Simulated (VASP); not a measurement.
What PBE and r²SCAN cost for SmZn

The system is a crystal of composition SmZn. A run at the r²SCAN level (2 atoms, 11×11×11 k mesh) needed 3.8 min in VASP, with 1 MPI rank on an Intel Xeon 6975P-C (Granite Rapids).

Cell: 2 atoms, space group Pm-3m, edges of 3.622 Å, angles of 90°, 23.76 Å³ per atom. Single points, run with VASP 6.6.1.

Method  Basis                 k mesh    Gap (eV)  Pressure (GPa)  Net moment (μB)  Wall time  Hardware                                                 Notes
LDA+U   PAW (Sm, Zn), 600 eV  8×8×8     none      −3.3            –                90 s       1 MPI rank, AMD EPYC (Zen 5)                             U = 5 eV on Sm; no spin polarisation; also fields on a grid
PBE+U   PAW (Sm, Zn), 600 eV  8×8×8     none      4.9             5.92             1.8 min    1 MPI rank, Intel Xeon Platinum 8488C (Sapphire Rapids)  U = 6 eV on Sm; spin-polarised; also populations
r²SCAN  PAW (Sm, Zn), 520 eV  11×11×11  none      2.3             5.90             3.8 min    1 MPI rank, Intel Xeon 6975P-C (Granite Rapids)          spin-polarised; also populations and fields on a grid

No ratio to PBE+U is drawn for r²SCAN, since the runs differ in hardware and settings. The time of r²SCAN includes a first step with PBE, which took 60 s.

Starting cell: 2 atoms, space group Pm-3m, edges of 3.585 Å, angles of 90°, 23.05 Å³ per atom. Relaxation of cell and atoms, computed with VASP 6.6.1. Further output: populations. Settings: plane waves to 800 eV with PAW (Sm, Zn); a 9×9×9 k mesh; spin-polarised. r²SCAN took 25 min with 1 MPI rank on an Intel Xeon. Result: relaxed volume 25.01 Å³/atom, no gap, net moment 5.95 μB.

The time of r²SCAN includes a first relaxation with PBE, which took 4.2 min.

Each step of the r²SCAN (single point) run was launched with:
    mpirun -np 1 vasp_std > vasp.out

Times are wall-clock times, each measured once on a shared host, where other jobs can slow it. Some runs may not have reached the lowest state. The results hold for the settings shown, and need not be converged.
